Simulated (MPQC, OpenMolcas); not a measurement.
# CH3Li at 12 levels of theory: results, times and hardware

CH3Li (SMILES [Li][CH3]) has 5 atoms, and is taken here as neutral and with spin multiplicity 1. A run at the MP2/def2-TZVP level (63 basis functions) took 15 s in MPQC, on 1 thread of an Arm Neoverse V2, building on an earlier run. Every run below took under a minute.

Neighbour distances: Li–C 1.91 Å, C–H 1.09 to 1.10 Å. Single points, computed with OpenMolcas 26.06. Settings: STO-3G (13 functions). Each run used 1 thread of an Arm Neoverse V1.

| Method | Energy (hartree) | Correlation energy (hartree) | HOMO–LUMO gap (eV) | Dipole (D) | Wall time | Notes |
| --- | --- | --- | --- | --- | --- | --- |
| PBE | −46.69788 | – | 2.25 | 3.35 | 4.5 s |  |
| SVWN5 | −46.24724 | – | 2.34 | 3.22 | 3.9 s |  |
| r²SCAN | −46.75188 | – | 3.31 | 3.72 | 4.8 s |  |
| HF | −46.41974 | – | 9.06 | 4.19 | 1.6 s |  |
| B3LYP | −46.79539 | – | 3.56 | 3.62 | 4.2 s |  |
| M06-2X | −46.78027 | – | 5.59 | 3.78 | 4.8 s |  |
| PBE0 | −46.71569 | – | 4.10 | 3.68 | 4.2 s |  |
| B2PLYP | −46.68686 | – | – | – | 4.2 s | 1 frozen orbital |
| MP2 | −46.48796 | −0.06822 | – | – | 1.7 s | 1 frozen orbital |
| CISD | −46.50584 | −0.08610 | – | – | 1.9 s | 1 frozen orbital |
| CCSD(T) | −46.51080 | −0.09105 | – | – | 2.3 s | 1 frozen orbital |

With matching settings and hardware, r²SCAN took about 1.1 times as long as PBE, PBE0 about as long and B2PLYP about as long. No ratio to PBE is drawn for MP2, CISD or CCSD(T), because of a very short run. MP2 gives 75 % of the correlation energy of CCSD(T).

The geometry is the same as above. Single points with forces, computed with MPQC 2.3.1. Settings: started from an earlier run. Hardware for each run: 1 thread of an Arm Neoverse V2.

| Method | Basis | Energy (hartree) | Correlation energy (hartree) | HOMO–LUMO gap (eV) | Wall time | Notes |
| --- | --- | --- | --- | --- | --- | --- |
| BLYP | STO-3G (13 functions) | −46.74797 | – | 2.08 | 2.9 s |  |
| B3LYP | 6-31G* (34 functions) | −47.39948 | – | 3.61 | 7.8 s |  |
| MP2 | def2-TZVP (63 functions) | −47.26308 | −0.22797 | – | 15 s | 1 frozen orbital |

No ratio to BLYP/STO-3G is drawn for B3LYP/6-31G* or MP2/def2-TZVP, since the runs differ in settings.

The MP2/def2-TZVP run was launched with `mpqc -o run.out run.in`.

Times are wall-clock times, each measured once on a host shared with other jobs, which makes it rough. Results belong to these settings; their convergence is not shown here.
